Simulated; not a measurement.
# Timings for InBHOF: r²SCAN and PBE0

InBHOF (SMILES FB[O][In]) has 5 atoms, and is taken here as neutral and with spin multiplicity 3, which need not be its ground state. A run at the PBE0/def2-TZVPD level (182 basis functions) took 71 s, on 1 thread of an Intel Xeon at 2.5 GHz (Skylake/Cascade Lake). Every run below took under five minutes.

Neighbour distances: In–O 2.14 Å, B–F 1.38 Å, B–O 1.33 Å, B–H 1.22 Å. Single point, computed with an electronic-structure code. Settings: def2-TZVPD (182 functions); unrestricted; core potential. PBE0 took 71 s on 1 thread of an Intel Xeon at 2.5 GHz (Skylake/Cascade Lake). Result: energy −390.55868 hartree.

Another geometry was used too. Neighbour distances: In–O 2.22 Å, B–F 1.45 Å, B–O 1.28 Å, B–H 1.17 Å. Single point, run with an electronic-structure code. Settings: def2-SVP (73 functions); unrestricted; no search from other starts; core potential. r²SCAN-D4 took 5.4 s on 1 thread of an Intel Xeon at 2.5 GHz (Skylake/Cascade Lake). Result: energy −390.49514 hartree.

The PBE0/def2-TZVPD run was launched with `dft run input.yaml --threads 1 --pin off --max-ram 2610MiB --events-out events.jsonl --progress --plain --runs-dir runs`.

Each time is the wall time of a single run on a host shared with other jobs, which makes it rough. The times of the program are those of a development build of December 2026. Unless noted, its times include a search for a lower state from other starts. Results belong to these settings; their convergence is not shown here.
